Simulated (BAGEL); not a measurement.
# SiNH4Se at 3 levels of theory: results, times and hardware

SiNH4Se (SMILES N[SiH2][Se-]) has 7 atoms, and is taken here with a charge of −1 and with spin multiplicity 1. A run at the B3LYP/cc-pVDZ level (79 basis functions) finished in 12 s in BAGEL, on 1 thread of an Arm Neoverse V1. Every run below took under a minute.

Neighbour distances: Si–Se 2.20 Å, Si–N 1.75 Å, Si–H 1.46 Å, N–H 1.01 Å. Single points, run with BAGEL 1.2.2. Settings: cc-pVDZ (79 functions); density fitting with qzvpp-jkfit. Hardware for each run: 1 thread of an Arm Neoverse V1.

| Method | Energy (hartree) | HOMO–LUMO gap (eV) | Wall time |
| --- | --- | --- | --- |
| HF | −2745.60757 | 11.47 | 1.8 s |
| B3LYP | −2748.32254 | 5.38 | 12 s |
| PBE0 | −2747.79869 | 5.97 | 14 s |

No ratio to HF is drawn for B3LYP or PBE0, because of a very short run. The highest filled level lies above zero in at least one run, where the extra charge is then held only by the finite basis.

The B3LYP run was launched with `BAGEL_NUM_THREADS=1 BAGEL input.json > input.out`.

Each time is the wall time of a single run on a host shared with other jobs, which makes it rough. The results hold for the settings shown, and need not be converged.
